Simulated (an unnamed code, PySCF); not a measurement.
# C3H9BNP: results and run times by method

C3H9BNP (SMILES C=C(C)B(N)P) has 15 atoms, and is taken here as neutral and with spin multiplicity 1. A run at the CCSD(T)/def2-SVP level (133 basis functions) needed 20 s in the unnamed code, on 4 threads of an Arm Neoverse V1.

Neighbour distances include: B–P 1.94 Å, C–C 1.34 to 1.50 Å, B–N 1.40 Å, B–C 1.57 Å. Single points, computed with the unnamed code. Hardware for each run: 4 threads of an Arm Neoverse V1.
- MP2 (def2-TZVPP, 323 functions; 10 frozen orbitals): 14 s; energy −539.80615 hartree, correlation energy −0.97040 hartree
- CCSD(T) (def2-SVP, 133 functions; 10 frozen orbitals): 20 s; energy −539.38823 hartree, correlation energy −0.88914 hartree

No cost ratio is given, since the runs differ in settings.

Another geometry was used too. Neighbour distances include: B–P 1.92 Å, C–C 1.33 to 1.50 Å, B–N 1.38 Å, B–C 1.57 Å. NMR calculation with field gradients and fields on a grid, run with PySCF 2.14.0 (with in-house routines). Settings: pcSseg-1 (154 functions); density fitting; PBE0. Result: mean C shielding 83.1 ppm, mean H shielding 28.59 ppm, HOMO–LUMO gap 6.42 eV.

Another geometry was used too. Neighbour distances include: B–P 1.93 Å, C–C 1.33 to 1.50 Å, B–N 1.38 Å, B–C 1.57 Å. Single point, computed with the unnamed code. Settings: def2-SVP (133 functions); no search from other starts. r²SCAN-D4 took 2.2 s on 4 threads of an Arm Neoverse V1. Result: energy −540.31770 hartree.

The CCSD(T)/def2-SVP run was launched with `dft run input.yaml --threads 4 --pin off --max-ram 7830MiB --events-out events.jsonl --progress --plain --runs-dir runs`.

Times are wall-clock times, each measured once on a shared host, where other jobs can slow it. The unnamed code was a development build of December 2026, and later builds may differ in speed. Unless noted, its times include a search for a lower state from other starts. Results belong to these settings; their convergence is not shown here.
